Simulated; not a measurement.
# CH7Cl2NSi2 at 8 levels of theory: results, times and hardware

CH7Cl2NSi2 (SMILES C[SiH](Cl)N[SiH2]Cl) has 13 atoms, and is taken here as neutral and with spin multiplicity 1. A run at the CCSD(T)/def2-TZVPP level (328 basis functions) finished in 6.0 s, on one NVIDIA H100 GPU and 2 threads of an AMD EPYC 7R13 (Zen 3). Every run below took under ten seconds.

Neighbour distances include: Si–Cl 2.06 to 2.07 Å, Si–N 1.71 to 1.72 Å, Si–C 1.85 Å, Si–H 1.48 Å. Single points, computed with an electronic-structure code. Hardware for each run: one NVIDIA H100 GPU and 2 threads of an AMD EPYC 7R13 (Zen 3).

| Method | Basis | Energy (hartree) | Correlation energy (hartree) | HOMO–LUMO gap (eV) | Dipole (D) | Wall time | Notes |
| --- | --- | --- | --- | --- | --- | --- | --- |
| PBE-D4 | def2-TZVPP (328 functions) | −1595.92953 | – | 6.25 | 0.57 | 3.2 s | also forces |
| r²SCAN-D4 | def2-TZVPP (328 functions) | −1596.56402 | – | 6.99 | 0.58 | 3.0 s | also forces |
| B3LYP-D4 | def2-TZVPP (328 functions) | −1596.82440 | – | 7.99 | 0.59 | 3.1 s | also forces |
| PBE0-D4 | def2-TZVPP (328 functions) | −1596.07731 | – | 8.48 | – | 3.4 s |  |
| ωB97X-V | def2-TZVPP (328 functions) | −1596.47471 | – | 12.86 | – | 3.1 s |  |
| B2PLYP | def2-TZVPP (328 functions) | −1596.14429 | – | – | – | 3.3 s | 22 frozen orbitals |
| MP2 | def2-QZVPP (604 functions) | −1594.68104 | −1.09224 | – | – | 4.3 s | 22 frozen orbitals |
| CCSD(T) | def2-TZVPP (328 functions) | −1594.66431 | −1.12428 | – | – | 6.0 s | 22 frozen orbitals |

No ratio to PBE-D4/def2-TZVPP is drawn for the higher levels, because of different settings or a GPU on a shared host.

The CCSD(T)/def2-TZVPP run was launched with `dft run in.yaml --threads 2 --pin off --events-out ev --progress --plain --max-ram 22528MiB --backend cuda --devices 0, --max-vram 18GiB`.

Times are wall-clock times, each measured once on a shared host, where other jobs can slow it. Other jobs may have used the GPU too. The times of the program are those of a development build of December 2026. Unless noted, its times include a search for a lower state from other starts. Results belong to these settings; their convergence is not shown here.
